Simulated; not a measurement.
What HF and r²SCAN cost for C9H6N2

C9H6N2 (SMILES C=c1cc(C#N)c2cccn12) has 17 atoms, and is taken here as neutral and with spin multiplicity 1. A run at the r²SCAN-D4/def2-SVP level (184 basis functions) took 1.0 s, on 8 threads of an Intel Xeon 6975P-C (Granite Rapids).

Neighbour distances: C–N 1.15 to 1.39 Å, C–C 1.34 to 1.45 Å, C–H 1.07 to 1.08 Å. Single points, computed with an electronic-structure code. Hardware for each run: 8 threads of an Intel Xeon 6975P-C (Granite Rapids).

Method     Basis                     Energy (hartree)  HOMO–LUMO gap (eV)  Wall time  Notes
r²SCAN-D4  def2-SVP (184 functions)  −455.42068        2.20                1.0 s      no search from other starts
HF         STO-3G (61 functions)     −447.51836        –                   0.16 s

No cost ratio is given, since the runs differ in settings.

The r²SCAN-D4/def2-SVP run was launched with:
    dft run input.yaml --threads 8 --pin off --max-ram 20880MiB --events-out events.jsonl --progress --plain --runs-dir runs

Each time is the wall time of a single run on a host shared with other jobs, which makes it rough. The times of the program are those of a development build of December 2026. Unless noted, its times include a search for a lower state from other starts. Results belong to these settings; their convergence is not shown here.
